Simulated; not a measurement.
# How long does CCSD(T) take for B2H2O2Cl2F2?

B2H2O2Cl2F2 (SMILES [OH2+][B-](F)(Cl)[O+]=[B-](F)Cl) has 10 atoms, and is taken here as neutral and with spin multiplicity 1. A run at the CCSD(T)/def2-SVP level (130 basis functions) needed 63 s, on 2 threads of an Intel Xeon at 2.5 GHz (Skylake/Cascade Lake). Every run below took under five minutes.

Neighbour distances: B–Cl 1.80 to 1.84 Å, B–F 1.31 to 1.34 Å, B–O 1.32 to 1.65 Å, O–H 0.97 to 0.98 Å. Single points, run with an electronic-structure code. Each one ran with 2 threads of an Intel Xeon at 2.5 GHz (Skylake/Cascade Lake).
- MP2 (def2-TZVPP, 298 functions; 16 frozen orbitals): 31 s; energy −1320.22096 hartree, correlation energy −1.55344 hartree
- CCSD(T) (def2-SVP, 130 functions; 16 frozen orbitals): 63 s; energy −1319.10827 hartree, correlation energy −1.24089 hartree

No cost ratio is given, since the runs differ in settings.

Another geometry was used too. Neighbour distances: B–Cl 1.77 to 1.81 Å, B–F 1.32 to 1.34 Å, B–O 1.30 to 1.72 Å, O–H 0.97 to 0.99 Å. Single point, computed with an electronic-structure code. Settings: def2-SVP (130 functions); no search from other starts. r²SCAN-D4 took 3.3 s on 2 threads of an Arm Neoverse V1. Result: energy −1320.93209 hartree, HOMO–LUMO gap 7.40 eV.

The CCSD(T)/def2-SVP run was launched with `dft run input.yaml --threads 2 --pin off --max-ram 6090MiB --events-out events.jsonl --progress --plain --runs-dir runs`.

Each time is the wall time of a single run on a host shared with other jobs, which makes it rough. The program was a development build of December 2026, and later builds may differ in speed. Unless noted, its times include a search for a lower state from other starts. Results belong to these settings; their convergence is not shown here.
